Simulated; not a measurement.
# How long does r²SCAN take for KSi2H2?

KSi2H2 has 5 atoms, and is taken here with a charge of +1 and with spin multiplicity 1. A run at the r²SCAN-D4/def2-SVP level (70 basis functions) took 2.4 s, on 1 thread of an Arm Neoverse V2.

Neighbour distances: K–Si 3.21 to 3.43 Å, Si–Si 2.26 Å, K–H 2.29 to 2.46 Å, Si–H 1.61 to 1.62 Å. Single points, computed with an electronic-structure code. Each run used 1 thread of an Arm Neoverse V2.
- r²SCAN-D4 (def2-SVP, 70 functions; no search from other starts): 2.4 s; energy −1179.45611 hartree
- HF (STO-3G, 33 functions): 0.16 s; energy −1165.23634 hartree

No cost ratio is given, since the runs differ in settings.

The r²SCAN-D4/def2-SVP run was launched with `dft run input.yaml --threads 1 --pin off --max-ram 2610MiB --events-out events.jsonl --progress --plain --runs-dir runs`.

Each time is the wall time of a single run on a host shared with other jobs, which makes it rough. The program was a development build of December 2026, and later builds may differ in speed. Unless noted, its times include a search for a lower state from other starts. The results hold for the settings shown, and need not be converged.
